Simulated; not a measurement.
# C3H10BeSi at 2 levels of theory: results, times and hardware

C3H10BeSi has 15 atoms, and is taken here as neutral and with spin multiplicity 1. A run at the r²SCAN-D4/def2-SVP level (119 basis functions) took 2.0 s, on 2 threads of an Intel Xeon at 2.7 GHz. Every run below took under ten seconds.

Neighbour distances include: Si–C 1.89 Å, C–C 1.52 to 1.54 Å, Be–C 1.70 to 2.06 Å, Si–H 1.46 to 1.47 Å. Single points, computed with an electronic-structure code. Each one ran with 2 threads of an Intel Xeon at 2.7 GHz.

| Method | Basis | Energy (hartree) | Wall time | Notes |
| --- | --- | --- | --- | --- |
| r²SCAN-D4 | def2-SVP (119 functions) | −424.22543 | 2.0 s | no search from other starts |
| HF | STO-3G (39 functions) | −418.05604 | 0.22 s |  |

No ratio is drawn from the two times, since the runs differ in settings.

The r²SCAN-D4/def2-SVP run was launched with `dft run input.yaml --threads 2 --pin off --max-ram 4350MiB --events-out events.jsonl --progress --plain --runs-dir runs`.

Times are wall-clock times, each measured once on a shared host, where other jobs can slow it. The program was a development build of December 2026, and later builds may differ in speed. Unless noted, its times include a search for a lower state from other starts. Results belong to these settings; their convergence is not shown here.
